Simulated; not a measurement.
# The cost of calculations on LuC

The system is a crystal of composition LuC. A run at the r²SCAN level (2 atoms, 12×12×12 k mesh) finished in 5.7 s, on 2 threads of an Arm Neoverse V2.

Cell: 2 atoms, space group F-43m, edges of 3.740 Å, angles of 60°, 18.49 Å³ per atom. Single points with forces and stress, run with an electronic-structure code. Settings: no spin polarisation. Each run used 2 threads of an Arm Neoverse V2.

| Method | Basis | k mesh | Gap (eV) | Pressure (GPa) | Wall time |
| --- | --- | --- | --- | --- | --- |
| PBE | PAW, 420 eV | 6×6×6 | none | 0.0 | 0.76 s |
| r²SCAN | PAW, 500 eV | 12×12×12 | none | −1.6 | 5.7 s |

No ratio is drawn from the two times, since the runs differ in settings.

The r²SCAN run was launched with `dft run input.yaml --threads 2 --pin off --max-ram 2662MiB --backend cpu --events-out ev --progress --plain --runs-dir out`.

Times are wall-clock times, each measured once on a host shared with other jobs, which makes it rough. The times of the program are those of a development build of December 2026. The results hold for the settings shown, and need not be converged.
